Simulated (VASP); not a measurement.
# The cost of calculations on B27AsN26

The system is a supercell of composition B27AsN26. A run at the r²SCAN level (54 atoms, 3×3×3 k mesh) needed 23 min in VASP, with 1 MPI rank on an Intel Xeon Platinum 8259CL (Cascade Lake).

Cell: 54 atoms, edges of 7.669 Å, angles of 60°, 5.91 Å³ per atom. Single points with forces and stress, run with VASP 6.6.1. Settings: no spin polarisation.
- PBE (plane waves to 520 eV with PAW (As, B, N); 4×4×4 mesh; also fields on a grid): 23 min with 1 MPI rank on an Intel Xeon Platinum 8481C (Sapphire Rapids); gap 3.16 eV, pressure 20.1 GPa, largest force 0.195 eV/Å
- r²SCAN (plane waves to 580 eV with PAW (As, B, N); 3×3×3 mesh; also field gradients): 23 min with 1 MPI rank on an Intel Xeon Platinum 8259CL (Cascade Lake); gap 3.77 eV, pressure 16.7 GPa, largest force 0.136 eV/Å

No ratio is drawn from the two times, since the runs differ in hardware and settings. The time of r²SCAN includes a first step with PBE, which took 6.5 min.

Each step of the r²SCAN run was launched with `mpirun -np 1 vasp_std > vasp.out`.

Each time is the wall time of a single run on a shared host, where other jobs can slow it. Gaps lie between the cell's highest filled and lowest empty level on the k mesh. The results hold for the settings shown, and need not be converged.
